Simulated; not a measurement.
# C6H6BN: results and run times by method

C6H6BN (SMILES C#CC1=CC(N)=CB1) has 14 atoms, and is taken here as neutral and with spin multiplicity 1. A run at the r²SCAN-D4/def2-SVP level (142 basis functions) finished in 3.3 s, on 2 threads of an Intel Xeon Platinum 8259CL (Cascade Lake).

Neighbour distances include: C–N 1.35 Å, C–C 1.20 to 1.48 Å, B–C 1.51 to 1.62 Å, N–H 1.00 Å. Single points, run with an electronic-structure code. Hardware for each run: 2 threads of an Intel Xeon Platinum 8259CL (Cascade Lake).

| Method | Basis | Energy (hartree) | HOMO–LUMO gap (eV) | Wall time | Notes |
| --- | --- | --- | --- | --- | --- |
| r²SCAN-D4 | def2-SVP (142 functions) | −311.32788 | 1.76 | 3.3 s | no search from other starts |
| HF | STO-3G (46 functions) | −305.87539 | – | 0.44 s |  |

No cost ratio is given, since the runs differ in settings.

The r²SCAN-D4/def2-SVP run was launched with `dft run input.yaml --threads 2 --pin off --max-ram 5220MiB --events-out events.jsonl --progress --plain --runs-dir runs`.

Each time is the wall time of a single run on a shared host, where other jobs can slow it. The times of the program are those of a development build of December 2026. Unless noted, its times include a search for a lower state from other starts. Results belong to these settings; their convergence is not shown here.
